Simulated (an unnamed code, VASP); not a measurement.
# How long does r²SCAN take for ScAl?

The system is a crystal of composition ScAl. A relaxation of cell and atoms at the r²SCAN level (2 atoms, 6×6×6 k mesh) took 11 s in the unnamed code, on 1 thread of an Arm Neoverse V1.

Starting cell: 2 atoms, space group Fm-3m, edges of 3.707 Å, angles of 60°, 18.01 Å³ per atom. Relaxation of cell and atoms, computed with the unnamed code. Settings: plane waves to 500 eV with PAW; a 6×6×6 k mesh; no spin polarisation. r²SCAN took 11 s on 1 thread of an Arm Neoverse V1. Result: relaxed volume 22.57 Å³/atom, no gap.

Another cell: 2 atoms, space group Fm-3m, edges of 4.003 Å, angles of 60°, 22.67 Å³ per atom. Single point with fields on a grid, computed with VASP 6.6.1. Settings: plane waves to 500 eV with PAW (Al, Sc_sv); an 18×18×18 k mesh; no spin polarisation; PBE. Result: no gap, pressure 0.0 GPa.

The r²SCAN run was launched with `dft run input.yaml --threads 1 --pin off --max-ram 2560MiB --backend cpu --events-out ev --progress --plain --runs-dir out`.

Times are wall-clock times, each measured once on a host shared with other jobs, which makes it rough. The times of the unnamed code are those of a development build of December 2026. Results belong to these settings; their convergence is not shown here.
